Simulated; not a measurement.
# What PBE and CCSD(T) cost for C2H4O2S

C2H4O2S has 9 atoms, and is taken here with a charge of +1 and with spin multiplicity 2. A run at the CCSD(T)/def2-TZVPP level (222 basis functions) took 13 s, on one NVIDIA H100 GPU and 2 threads of an AMD EPYC 7R13 (Zen 3). Every run below took under a minute.

Neighbour distances: S–O 1.43 Å, C–S 1.73 Å, C–C 1.58 Å, C–H 1.08 Å. Single points, computed with an electronic-structure code. Settings: unrestricted.

| Method | Basis | Energy (hartree) | Correlation energy (hartree) | Wall time | Hardware | Notes |
| --- | --- | --- | --- | --- | --- | --- |
| PBE-D4 | def2-TZVPP (222 functions) | −626.51593 | – | 6.5 s | 2 threads, AMD EPYC 7R13 (Zen 3) |  |
| r²SCAN-D4 | def2-TZVPP (222 functions) | −626.78815 | – | 12 s | 2 threads, AMD EPYC 7R13 (Zen 3) |  |
| B3LYP-D4 | def2-TZVPP (222 functions) | −626.93886 | – | 10 s | 2 threads, AMD EPYC 7R13 (Zen 3) |  |
| PBE0-D4 | def2-TZVPP (222 functions) | −626.53448 | – | 11 s | 2 threads, AMD EPYC 7R13 (Zen 3) |  |
| ωB97M-V | def2-TZVPP (222 functions) | −626.81075 | – | 25 s | 2 threads, AMD EPYC 7R13 (Zen 3) |  |
| B2PLYP | def2-TZVPP (222 functions) | −626.62237 | – | 25 s | 2 threads, AMD EPYC 7R13 (Zen 3) | 9 frozen orbitals |
| MP2 | def2-QZVPP (418 functions) | −626.01088 | −1.01350 | 20 s | 1 × NVIDIA H100 + 2 threads, AMD EPYC 7R13 (Zen 3) | 9 frozen orbitals |
| CCSD(T) | def2-TZVPP (222 functions) | −626.00618 | −1.03306 | 13 s | 1 × NVIDIA H100 + 2 threads, AMD EPYC 7R13 (Zen 3) | 9 frozen orbitals |

No ratio to PBE-D4/def2-TZVPP is drawn for the higher levels, because of different hardware or settings or searches for a lower state. The T1 diagnostic reaches 0.067, so coupled cluster is less dependable here than usual.

The CCSD(T)/def2-TZVPP run was launched with `dft run in.yaml --threads 2 --pin off --events-out ev --progress --plain --max-ram 22528MiB --backend cuda --devices 0, --max-vram 18GiB`.

Times are wall-clock times, each measured once on a host shared with other jobs, which makes it rough. Other jobs may have used the GPU too. The times of the program are those of a development build of December 2026. Unless noted, its times include a search for a lower state from other starts. The results hold for the settings shown, and need not be converged.
